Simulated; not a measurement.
# What HF and r²SCAN cost for C4H6N2S2

C4H6N2S2 (SMILES CCSc1cnsn1) has 14 atoms, and is taken here as neutral and with spin multiplicity 1. A run at the r²SCAN-D4/def2-SVP level (150 basis functions) needed 1.9 s, on 4 threads of an Intel Xeon Platinum 8175M (Skylake). Every run below took under ten seconds.

Neighbour distances include: N–S 1.63 Å, C–S 1.73 to 1.83 Å, C–N 1.31 to 1.32 Å, C–C 1.42 to 1.51 Å. Single points, run with an electronic-structure code. Each one ran with 4 threads of an Intel Xeon Platinum 8175M (Skylake).
- r²SCAN-D4 (def2-SVP, 150 functions; no search from other starts): 1.9 s; energy −1061.25830 hartree
- HF (STO-3G, 54 functions): 0.34 s; energy −1046.93281 hartree

No ratio is drawn from the two times, since the runs differ in settings.

The r²SCAN-D4/def2-SVP run was launched with `dft run input.yaml --threads 4 --pin off --max-ram 7830MiB --events-out events.jsonl --progress --plain --runs-dir runs`.

Times are wall-clock times, each measured once on a shared host, where other jobs can slow it. The times of the program are those of a development build of December 2026. Unless noted, its times include a search for a lower state from other starts. The results hold for the settings shown, and need not be converged.
